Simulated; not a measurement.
What PBE and PBE0 cost for C12H8I

C12H8I has 21 atoms, and is taken here as neutral and with spin multiplicity 2. A run at the PBE0-D4/def2-SVP level (234 basis functions) needed 21 s, on 4 threads of an Arm Neoverse V1.

Neighbour distances: C–I 2.14 Å, C–C 1.39 to 1.46 Å, C–H 1.10 Å. Single points, run with an electronic-structure code. Settings: def2-SVP (234 functions); unrestricted; no search from other starts; core potential. Hardware for each run: 4 threads of an Arm Neoverse V1.

Method      Energy (hartree)  Wall time  Notes
PBE-D4      −758.80175        12 s       started from an earlier run
PBE0-D4     −758.85977        21 s
r²SCANh-D4  −759.18593        36 s       started from an earlier run

No ratio to PBE-D4 is drawn for PBE0-D4 or r²SCANh-D4, because of different settings or a start from an earlier run.

The PBE0-D4 run was launched with:
    dft run in.yaml --threads 4 --pin off --events-out ev --progress --plain --max-ram 6963MiB

Each time is the wall time of a single run on a shared host, where other jobs can slow it. The times of the program are those of a development build of December 2026. Results belong to these settings; their convergence is not shown here.
